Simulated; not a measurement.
C2H5NSi at 11 levels of theory: results, times and hardware

C2H5NSi (SMILES N=C1C[SiH2]1) has 9 atoms, and is taken here as neutral and with spin multiplicity 1. A run at the CCSD(T)/def2-TZVPP level (205 basis functions) took 68 s, on 2 threads of an Arm Neoverse V1. Every run below took under five minutes.

Neighbour distances include: Si–C 1.84 to 1.88 Å, C–N 1.26 Å, C–C 1.51 Å, Si–H 1.48 Å. Single points, run with an electronic-structure code. Each run used 2 threads of an Arm Neoverse V1.

Method     Basis                       Energy (hartree)  Correlation energy (hartree)  HOMO–LUMO gap (eV)  Dipole (D)  Wall time  Notes
BLYP-D4    def2-TZVPP (205 functions)  −423.40341        –                             3.40                –           2.3 s
revPBE-D4  def2-TZVPP (205 functions)  −423.36909        –                             3.38                –           2.3 s
B97M-V     def2-TZVPP (205 functions)  −423.36312        –                             3.98                –           11 s
r²SCAN-D4  def2-TZVPP (205 functions)  −423.33827        –                             3.76                2.29        6.0 s      also forces
HSE06-D4   def2-TZVPP (205 functions)  −423.15042        –                             4.89                –           3.4 s
LC-ωPBE    def2-TZVPP (205 functions)  −423.25637        –                             10.69               –           3.0 s
PBE0-D4    def2-TZVPP (205 functions)  −423.16478        –                             5.67                –           3.1 s
B2PLYP     def2-TZVPP (205 functions)  −423.20475        –                             –                   –           6.0 s      8 frozen orbitals
MP2        def2-QZVPP (391 functions)  −422.70466        −0.68986                      –                   –           23 s       8 frozen orbitals
RPA@PBE    def2-TZVPP (205 functions)  −423.03297        −1.08046                      –                   –           6.0 s      8 frozen orbitals
CCSD(T)    def2-TZVPP (205 functions)  −422.71244        −0.71256                      –                   –           68 s       8 frozen orbitals

With matching settings and hardware, B2PLYP/def2-TZVPP took about 2.7 times as long as BLYP-D4/def2-TZVPP, RPA@PBE/def2-TZVPP about 2.7 times and CCSD(T)/def2-TZVPP about 30 times. No ratio to BLYP-D4/def2-TZVPP is drawn for r²SCAN-D4/def2-TZVPP or MP2/def2-QZVPP, since the runs differ in settings.

The CCSD(T)/def2-TZVPP run was launched with:
    dft run in.yaml --threads 2 --pin off --events-out ev --progress --plain --max-ram 4352MiB

Times are wall-clock times, each measured once on a shared host, where other jobs can slow it. The times of the program are those of a development build of December 2026. Unless noted, its times include a search for a lower state from other starts. Results belong to these settings; their convergence is not shown here.
